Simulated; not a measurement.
How long does B97 take for CH5ClOSi?

CH5ClOSi has 9 atoms, and is taken here with a charge of −1 and with spin multiplicity 2. A run at the B97/aug-cc-pVDZ level (145 basis functions) needed 5.5 min, on 2 threads of an Arm Neoverse V1. Every run below took under ten minutes.

Neighbour distances include: C–Cl 1.80 Å, Si–O 1.61 Å, Si–C 1.81 Å, Si–H 1.40 to 1.51 Å. The geometry need not be a minimum. Single point, computed with an electronic-structure code. Settings: STO-3G (33 functions); unrestricted. CCSD (12 frozen orbitals) took 0.60 s on 2 threads of an Arm Neoverse V1. Result: energy −854.20057 hartree, correlation energy −0.16549 hartree.

Another geometry was used too. Neighbour distances include: C–Cl 1.82 Å, Si–O 1.87 Å, Si–C 1.74 Å, Si–H 1.42 to 1.61 Å. The geometry need not be a minimum. Single point, run with an electronic-structure code. Settings: aug-cc-pVDZ (145 functions); unrestricted. B97 took 5.5 min on 2 threads of an Arm Neoverse V1. Result: energy −865.86881 hartree.

The B97/aug-cc-pVDZ run was launched with:
    dft run in.yaml --threads 2 --pin off --events-out ev --progress --plain --max-ram 4352MiB

Each time is the wall time of a single run on a shared host, where other jobs can slow it. The program was a development build of December 2026, and later builds may differ in speed. Unless noted, its times include a search for a lower state from other starts. Results belong to these settings; their convergence is not shown here.
